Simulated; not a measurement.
# What PBE and PBE-QIDH cost for C5H6N2O2W

C5H6N2O2W has 16 atoms, and is taken here as neutral and with spin multiplicity 3, which need not be its ground state. A run at the PBE-QIDH/def2-TZVP level (355 basis functions) needed 47 s, on 4 threads of an AMD EPYC 7R43 (Zen 3), building on an earlier run.

Neighbour distances include: W–N 1.87 Å, W–C 2.33 to 2.42 Å, N–O 1.19 Å, C–C 1.42 to 1.44 Å. Single points, run with an electronic-structure code. Settings: def2-TZVP (355 functions); unrestricted; no search from other starts; core potential; started from an earlier run. Each run used 4 threads of an AMD EPYC 7R43 (Zen 3).
- PBE-D4: 14 s; energy −520.89752 hartree
- B97M-V: 48 s; energy −521.27539 hartree
- r²SCAN-D4: 26 s; energy −521.14607 hartree
- PBE0-D4: 38 s; energy −520.81798 hartree
- PBE-QIDH (9 frozen orbitals): 47 s; energy −520.57913 hartree

No ratio to PBE-D4 is drawn for the higher levels, because of a start from an earlier run. ⟨S²⟩ of the unrestricted determinant reaches 2.69, against 2.00 for a pure spin state.

The PBE-QIDH run was launched with `dft run in.yaml --threads 4 --pin off --events-out ev --progress --plain --max-ram 4787MiB`.

Each time is the wall time of a single run on a shared host, where other jobs can slow it. The times of the program are those of a development build of December 2026. Results belong to these settings; their convergence is not shown here.
